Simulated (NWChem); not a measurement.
# Timings for C2H2BCl2: r²SCAN, PBE0 and more

C2H2BCl2 (SMILES C=[C]B(Cl)Cl) has 7 atoms, and is taken here as neutral and with spin multiplicity 2. A run at the PBE0/def2-SVP level (88 basis functions) needed 41 s in NWChem, on 1 thread of an Intel Xeon 6975P-C (Granite Rapids). Every run below took under five minutes.

Neighbour distances: B–Cl 1.75 Å, C–C 1.28 Å, B–C 1.46 Å, C–H 1.08 Å. Single points with forces, run with NWChem 7.3.0. Settings: unrestricted.
- r²SCAN (def2-TZVP): 2.4 min on 1 thread of an Intel Xeon 6975P-C (Granite Rapids); energy −1022.61323 hartree
- HF (def2-SVP, 88 functions): 18 s on 1 thread of an Intel Xeon 6975P-C (Granite Rapids); energy −1020.24191 hartree, dipole 2.33 D
- B3LYP (6-31G*, 82 functions): 30 s on 1 thread of an AMD EPYC 9R45 (Zen 5); energy −1022.65803 hartree, dipole 2.60 D
- PBE0 (def2-SVP, 88 functions): 41 s on 1 thread of an Intel Xeon 6975P-C (Granite Rapids); energy −1021.87718 hartree, dipole 2.27 D

No ratio to r²SCAN/def2-TZVP is drawn for B3LYP/6-31G* or PBE0/def2-SVP, since the runs differ in hardware or settings.

The PBE0/def2-SVP run was launched with `python run.py`.

Times are wall-clock times, each measured once on a shared host, where other jobs can slow it. Results belong to these settings; their convergence is not shown here.
